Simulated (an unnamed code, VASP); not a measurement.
# Ti2GeC: results and run times by method

The system is a crystal of composition Ti2GeC. A run at the HSE06 level (8 atoms, 8×8×2 k mesh) needed 5.0 min in the unnamed code, on one NVIDIA H100 GPU and 2 threads of an AMD EPYC 7R13 (Zen 3).

Cell: 8 atoms, space group P6_3/mmc, edges of 3.087, 3.087 and 12.916 Å, angles of 90°, 90° and 120°, 13.33 Å³ per atom. Single points with forces and stress, run with the unnamed code. Settings: no spin polarisation.
- PBE (plane waves to 420 eV with PAW; 6×6×2 mesh): 4.2 s on 1 thread of an Arm Neoverse V2; no gap, pressure 1.4 GPa, largest force 0.089 eV/Å
- r²SCAN (plane waves to 500 eV with PAW; 10×10×2 mesh; also bands on a path and band characters): 27 s on 4 threads of an Intel Xeon at 2.5 GHz (Skylake/Cascade Lake); no gap, pressure −0.4 GPa, largest force 0.139 eV/Å
- HSE06 (plane waves to 420 eV with PAW; 8×8×2 mesh; also bands on a path): 5.0 min on one NVIDIA H100 GPU and 2 threads of an AMD EPYC 7R13 (Zen 3); no gap, pressure −3.3 GPa, largest force 0.206 eV/Å
- PBE0 (plane waves to 420 eV with PAW; 8×8×2 mesh): 85 s on one NVIDIA H100 GPU and 2 threads of an AMD EPYC 7R13 (Zen 3); no gap, pressure −3.8 GPa, largest force 0.244 eV/Å

No ratio to PBE is drawn for r²SCAN, HSE06 or PBE0, since the runs differ in hardware and settings.

The starting cell is the same as above. Relaxations of cell and atoms, computed with VASP 6.6.1. Settings: plane waves to 600 eV with PAW (C, Ge_d, Ti_sv); a 15×15×3 k mesh; no spin polarisation. Each run used 2 MPI ranks on an AMD EPYC 9R45 (Zen 5).
- LDA: relaxed volume 12.70 Å³/atom, no gap
- r²SCAN: relaxed volume 13.31 Å³/atom, no gap

The cell relaxes to 13.31 Å³ per atom with r²SCAN, against 12.70 with LDA.

The r²SCAN (VASP) run was launched with `mpirun -np 2 vasp_std > vasp.out`.

Times are wall-clock times, each measured once on a host shared with other jobs, which makes it rough. Other jobs may have used the GPU too. The unnamed code was a development build of December 2026, and later builds may differ in speed. Results belong to these settings; their convergence is not shown here.
